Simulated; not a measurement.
MgSi18N24 at 2 levels of theory: results, times and hardware

The system is a supercell of composition MgSi18N24 with a charge of +2 per cell. A run at the HSE06 level (43 atoms, 1×1×1 shifted k mesh) took 5.0 s, on one NVIDIA GB200 GPU and 8 threads of an Arm Neoverse V2. Every run below took under ten seconds.

Cell: 43 atoms, edges of 7.625, 7.625 and 8.731 Å, angles of 90°, 90° and 120°, 10.22 Å³ per atom. Single point with forces, populations and analysis of states, computed with an electronic-structure code. Settings: plane waves to 420 eV with PAW; a 1×1×1 shifted k mesh; no spin polarisation; symmetry off. HSE06 took 5.0 s on one NVIDIA GB200 GPU and 8 threads of an Arm Neoverse V2. Result: gap 6.11 eV, largest force 0.089 eV/Å.

Starting cell: 43 atoms, edges of 7.625, 7.625 and 8.731 Å, angles of 90°, 90° and 120°, 10.22 Å³ per atom. Its atoms' positions may differ from those above. Relaxation of the atoms, computed with an electronic-structure code. Further output: populations. Settings: plane waves to 420 eV with PAW; a 1×1×1 shifted k mesh; no spin polarisation; symmetry off. PBEsol took 5.0 s on one NVIDIA GB200 GPU and 8 threads of an Arm Neoverse V2. Result: gap 4.62 eV.

The HSE06 run was launched with:
    dft run in.yaml --threads 8 --pin off --max-ram 118750MiB --runs-dir r --events-out ev --progress --plain --backend cuda --devices 0, --max-vram 170GiB

Times are wall-clock times, each measured once on a shared host, where other jobs can slow it. Other jobs may have used the GPU too. The times of the program are those of a development build of December 2026. Gaps lie between the cell's highest filled and lowest empty level on the k mesh. The 1×1×1 mesh is coarse, and a denser one would cost more. Results belong to these settings; their convergence is not shown here.
